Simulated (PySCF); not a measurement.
C2H4FI: results and run times by method

C2H4FI (SMILES CC(F)I) has 8 atoms, and is taken here as neutral and with spin multiplicity 1. A run at the MP2/def2-TZVP level (167 basis functions) finished in 2.6 min in PySCF, on 1 thread of an Intel Xeon at 2.7 GHz. Every run below took under five minutes.

Neighbour distances: C–I 2.17 Å, C–F 1.36 Å, C–C 1.50 Å, C–H 1.09 Å. Single points, computed with PySCF 2.14.0. Each run used 1 thread of an Intel Xeon at 2.7 GHz.

Method   Basis                      Energy (hartree)  Correlation energy (hartree)  HOMO–LUMO gap (eV)  Dipole (D)  Wall time  Notes
TPSS     6-311G** (140 functions)   −7097.64972       –                             4.59                2.21        2.3 min    also forces
HF       def2-SVP (88 functions)    −474.00462        –                             12.76               2.34        16 s       core potential; also forces
PBE0     def2-SVP (88 functions)    −475.84223        –                             6.51                2.10        52 s       core potential; also forces
MP2      def2-TZVP (167 functions)  −475.31332        −1.08417                      –                   –           2.6 min    7 frozen orbitals; core potential; also forces
CCSD(T)  3-21G (66 functions)       −7064.19340       −0.36628                      –                   –           7.8 s      21 frozen orbitals

On like hardware and at like settings, PBE0/def2-SVP took about 3.2 times as long as HF/def2-SVP. No ratio to HF/def2-SVP is drawn for MP2/def2-TZVP or CCSD(T)/3-21G, since the runs differ in settings.

The MP2/def2-TZVP run was launched with:
    OMP_NUM_THREADS=1 python run.py

Each time is the wall time of a single run on a shared host, where other jobs can slow it. The results hold for the settings shown, and need not be converged.
